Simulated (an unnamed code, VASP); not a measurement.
# PtTl2Br4: results and run times by method

The system is a crystal of composition PtTl2Br4. A relaxation of cell and atoms at the r²SCAN+rVV10 level (7 atoms, 4×4×4 k mesh) took 2.0 h in VASP, with 1 MPI rank on an Intel Xeon.

Starting cell: 7 atoms, space group I-42m, edges of 6.381 Å, angles of 108.9°, 108.9° and 110.6°, 28.57 Å³ per atom. Relaxation of cell and atoms, computed with VASP 6.6.1. Settings: plane waves to 550 eV with PAW (Br, Pt, Tl_d); a 4×4×4 k mesh; no spin polarisation. r²SCAN+rVV10 took 2.0 h with 1 MPI rank on an Intel Xeon. Result: relaxed volume 29.33 Å³/atom, no gap.

The time of r²SCAN+rVV10 includes a first relaxation with PBE, which took 27 min.

Starting cell: 7 atoms, space group P1, edges of 6.405, 6.335 and 6.436 Å, angles of 108.8°, 108.5° and 110.8°, 28.83 Å³ per atom. Relaxation of cell and atoms, run with the unnamed code. Settings: plane waves to 420 eV with PAW; a 4×4×4 k mesh; no spin polarisation; PBEsol. Result: relaxed volume 33.72 Å³/atom, gap 1.20 eV.

Each step of the r²SCAN+rVV10 run was launched with `mpirun -np 1 vasp_std > vasp.out`.

Times are wall-clock times, each measured once on a shared host, where other jobs can slow it. The unnamed code was a development build of December 2026. Gaps are read on the k mesh, which can miss the band edges. The results hold for the settings shown, and need not be converged.
